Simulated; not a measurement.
# How long does PBE0 take for C6H18P2Pd?

C6H18P2Pd has 27 atoms, and is taken here with a charge of +1 and with spin multiplicity 2. A run at the PBE0-D4/def2-TZVP level (408 basis functions) finished in 1.9 min, on 6 threads of an Intel Xeon at 2.5 GHz. Every run below took under five minutes.

Neighbour distances include: Pd–P 2.32 Å, C–P 1.83 to 1.86 Å, C–C 1.53 Å, Pd–H 1.59 Å. Single points, computed with an electronic-structure code. Settings: def2-TZVP (408 functions); unrestricted; no search from other starts; core potential. Each run used 6 threads of an Intel Xeon at 2.5 GHz.
- PBE-D4 (started from an earlier run): 53 s; energy −1049.38733 hartree
- r²SCAN-D4 (started from an earlier run): 57 s; energy −1049.85766 hartree
- PBE0-D4: 1.9 min; energy −1049.45335 hartree

No ratio to PBE-D4 is drawn for r²SCAN-D4 or PBE0-D4, because of different settings or a start from an earlier run.

The PBE0-D4 run was launched with `dft run in.yaml --threads 6 --pin off --events-out ev --progress --plain --max-ram 7833MiB`.

Each time is the wall time of a single run on a shared host, where other jobs can slow it. The program was a development build of December 2026, and later builds may differ in speed. Results belong to these settings; their convergence is not shown here.
